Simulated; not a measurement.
# How long does HSE06 take for Na31MnF32?

The system is a supercell of composition Na31MnF32 with a charge of +1 per cell. A run at the HSE06 level (64 atoms, 1×1×1 shifted k mesh) finished in 18 s, on one NVIDIA GB200 GPU and 8 threads of an Arm Neoverse V2.

Cell: 64 atoms, edges of 9.260 Å, angles of 90°, 12.41 Å³ per atom. Single point with forces, populations and analysis of states, computed with an electronic-structure code. Settings: plane waves to 420 eV with PAW; a 1×1×1 shifted k mesh; spin-polarised; symmetry off. HSE06 took 18 s on one NVIDIA GB200 GPU and 8 threads of an Arm Neoverse V2. Result: gap 6.23 eV, largest force 0.063 eV/Å, net moment 5.00 μB.

Starting cell: 64 atoms, edges of 9.260 Å, angles of 90°, 12.41 Å³ per atom. Its atoms' positions may differ from those above. Relaxation of the atoms, computed with an electronic-structure code. Further output: populations. Settings: plane waves to 420 eV with PAW; a 1×1×1 shifted k mesh; spin-polarised; symmetry off. PBEsol took 5.2 s on one NVIDIA GB200 GPU and 8 threads of an Arm Neoverse V2. Result: gap 2.97 eV, net moment 5.00 μB.

The HSE06 run was launched with `dft run in.yaml --threads 8 --pin off --max-ram 118750MiB --runs-dir r --events-out ev --progress --plain --backend cuda --devices 0, --max-vram 170GiB`.

Each time is the wall time of a single run on a host shared with other jobs, which makes it rough. Other jobs may have used the GPU too. The program was a development build of December 2026, and later builds may differ in speed. With spin, its times can include a search for a lower state. Gaps lie between the cell's highest filled and lowest empty level on the k mesh. The results hold for the settings shown, and need not be converged.
